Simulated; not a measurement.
# Sn2H3Cl2F at 2 levels of theory: results, times and hardware

Sn2H3Cl2F has 8 atoms, and is taken here as neutral and with spin multiplicity 1. A run at the r²SCAN-D4/def2-SVP level (117 basis functions) needed 3.3 s, on 2 threads of an Arm Neoverse V2. Every run below took under ten seconds.

Neighbour distances: Sn–Cl 2.35 to 2.70 Å, Sn–F 2.34 to 2.38 Å, Sn–H 2.01 Å, Cl–H 1.28 Å. No bond of normal length joins Sn2H2Cl2F and H, which come within 2.27 Å. Single points, run with an electronic-structure code. Hardware for each run: 2 threads of an Arm Neoverse V2.

| Method | Basis | Energy (hartree) | HOMO–LUMO gap (eV) | Wall time | Notes |
| --- | --- | --- | --- | --- | --- |
| r²SCAN-D4 | def2-SVP (117 functions) | −1450.37200 | 2.70 | 3.3 s | no search from other starts; core potential |
| HF | STO-3G (80 functions) | −12935.38936 | – | 1.7 s |  |

No cost ratio is given, since the runs differ in settings.

The r²SCAN-D4/def2-SVP run was launched with `dft run input.yaml --threads 2 --pin off --max-ram 4350MiB --events-out events.jsonl --progress --plain --runs-dir runs`.

Each time is the wall time of a single run on a shared host, where other jobs can slow it. The program was a development build of December 2026, and later builds may differ in speed. Unless noted, its times include a search for a lower state from other starts. Results belong to these settings; their convergence is not shown here.
